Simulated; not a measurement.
# CH3BBrFSi: results and run times by method

CH3BBrFSi (SMILES FBC=[SiH]Br) has 8 atoms, and is taken here as neutral and with spin multiplicity 1. A run at the CCSD(T)/def2-SVP level (107 basis functions) needed 13 s, on 2 threads of an Arm Neoverse V1. Every run below took under a minute.

Neighbour distances include: Si–Br 2.20 Å, Si–C 1.72 Å, B–F 1.34 Å, B–C 1.53 Å. Single points, run with an electronic-structure code. Each one ran with 2 threads of an Arm Neoverse V1.

| Method | Basis | Energy (hartree) | Correlation energy (hartree) | HOMO–LUMO gap (eV) | Dipole (D) | Wall time | Notes |
| --- | --- | --- | --- | --- | --- | --- | --- |
| PBE0 | def2-TZVPD (241 functions) | −3027.79296 | – | 5.05 | 2.06 | 11 s | also forces |
| MP2 | def2-TZVPP (225 functions) | −3026.12493 | −0.89348 | – | – | 6.3 s | 17 frozen orbitals |
| CCSD(T) | def2-SVP (107 functions) | −3025.38581 | −0.77069 | – | – | 13 s | 17 frozen orbitals |

No ratio to PBE0/def2-TZVPD is drawn for MP2/def2-TZVPP or CCSD(T)/def2-SVP, since the runs differ in settings.

Another geometry was used too. Neighbour distances include: Si–Br 2.23 Å, Si–C 1.77 Å, B–F 1.34 Å, B–C 1.51 Å. Single point, computed with an electronic-structure code. Settings: def2-SVP (107 functions); no search from other starts. r²SCAN-D4 took 2.1 s on 2 threads of an Arm Neoverse V1. Result: energy −3027.66438 hartree.

The CCSD(T)/def2-SVP run was launched with `dft run input.yaml --threads 2 --pin off --max-ram 4350MiB --events-out events.jsonl --progress --plain --runs-dir runs`.

Times are wall-clock times, each measured once on a host shared with other jobs, which makes it rough. The program was a development build of December 2026, and later builds may differ in speed. Unless noted, its times include a search for a lower state from other starts. The results hold for the settings shown, and need not be converged.
